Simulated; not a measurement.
# How long does CCSD(T) take for ScAu4?

ScAu4 has 5 atoms, and is taken here with a charge of +1 and with spin multiplicity 1. A run at the CCSD(T)/def2-SVP level (159 basis functions) finished in 86 s, on 4 threads of an Intel Xeon 6975P-C (Granite Rapids), building on an earlier run. Every run below took under five minutes.

Neighbour distances: Au–Au 2.68 Å, Sc–Au 2.42 to 2.72 Å. Single points, computed with an electronic-structure code. Settings: no search from other starts; core potential. Each run used 4 threads of an Intel Xeon 6975P-C (Granite Rapids).

| Method | Basis | Energy (hartree) | Correlation energy (hartree) | HOMO–LUMO gap (eV) | Wall time | Notes |
| --- | --- | --- | --- | --- | --- | --- |
| PBE-D4 | def2-TZVP (205 functions) | −1303.54723 | – | 1.44 | 3.6 s | started from an earlier run; also forces |
| revPBE-D4 | def2-TZVP (205 functions) | −1303.84850 | – | 1.45 | 2.5 s | started from an earlier run |
| r²SCAN-D4 | def2-TZVP (205 functions) | −1303.78584 | – | 1.64 | 6.0 s | started from an earlier run |
| B3LYP | def2-TZVPD (220 functions) | −1306.82101 | – | – | 6.5 s | scalar-relativistic; also forces |
| BHLYP-D4 | def2-TZVP (205 functions) | −1302.99770 | – | 4.31 | 5.5 s | started from an earlier run |
| PBE0-D4 | def2-TZVP (205 functions) | −1303.36122 | – | 2.91 | 4.8 s | started from an earlier run |
| PBE-QIDH | def2-TZVP (205 functions) | −1302.48210 | – | – | 8.0 s | 5 frozen orbitals; started from an earlier run |
| MP2 | def2-TZVP (205 functions) | −1300.87766 | −2.05405 | – | 6.0 s | 5 frozen orbitals; started from an earlier run |
| CCSD(T) | def2-SVP (159 functions) | −1300.35899 | −1.66165 | – | 86 s | 5 frozen orbitals; started from an earlier run |

No ratio to PBE-D4/def2-TZVP is drawn for the higher levels, since the runs differ in settings.

The CCSD(T)/def2-SVP run was launched with `dft run in.yaml --threads 4 --pin off --events-out ev --progress --plain --max-ram 4787MiB`.

Each time is the wall time of a single run on a host shared with other jobs, which makes it rough. The times of the program are those of a development build of December 2026. Results belong to these settings; their convergence is not shown here.
